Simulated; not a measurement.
GeSe2: results and run times by method

GeSe2 has 3 atoms, and is taken here with a charge of −1 and with spin multiplicity 4, which need not be its ground state. A run at the CCSD(T)/def2-SVPD level (120 basis functions) needed 18 s, on 4 threads of an Arm Neoverse V1, building on an earlier run. Every run below took under a minute.

Neighbour distances: Ge–Se 2.35 Å. Single points, run with an electronic-structure code. Settings: unrestricted; no search from other starts; started from an earlier run. Each run used 4 threads of an Arm Neoverse V1.

Method      Basis                       Energy (hartree)  Correlation energy (hartree)  Wall time  Notes
PBE-D4      def2-TZVPD (168 functions)  −6879.15110       –                             3.6 s
revPBE-D4   def2-TZVPD (168 functions)  −6879.63032       –                             3.4 s
B97M-V      def2-TZVPD (168 functions)  −6878.89901       –                             13 s
r²SCAN-D4   def2-TZVPD (168 functions)  −6880.14659       –                             8.0 s
HF          def2-TZVPD (168 functions)  −6875.12232       –                             6.0 s
PBE0-D4     def2-TZVPD (168 functions)  −6879.34800       –                             7.5 s
r²SCANh-D4  def2-TZVPD (168 functions)  −6880.13142       –                             11 s
ωB97X-V     def2-TZVPD (168 functions)  −6879.51846       –                             22 s
MP2         def2-TZVPD (168 functions)  −6875.84688       −0.72456                      6.5 s      27 frozen orbitals
RPA@PBE     def2-TZVPD (168 functions)  −6876.17473       −1.12708                      5.5 s      27 frozen orbitals
CCSD(T)     def2-SVPD (120 functions)   −6874.95324       −0.68621                      18 s       27 frozen orbitals

No ratio to PBE-D4/def2-TZVPD is drawn for the higher levels, because of different settings or a start from an earlier run. The highest filled level lies above zero in at least one run, where the extra charge is then held only by the finite basis.

The CCSD(T)/def2-SVPD run was launched with:
    dft run in.yaml --threads 4 --pin off --events-out ev --progress --plain --max-ram 3916MiB

Each time is the wall time of a single run on a host shared with other jobs, which makes it rough. The program was a development build of December 2026, and later builds may differ in speed. Results belong to these settings; their convergence is not shown here.
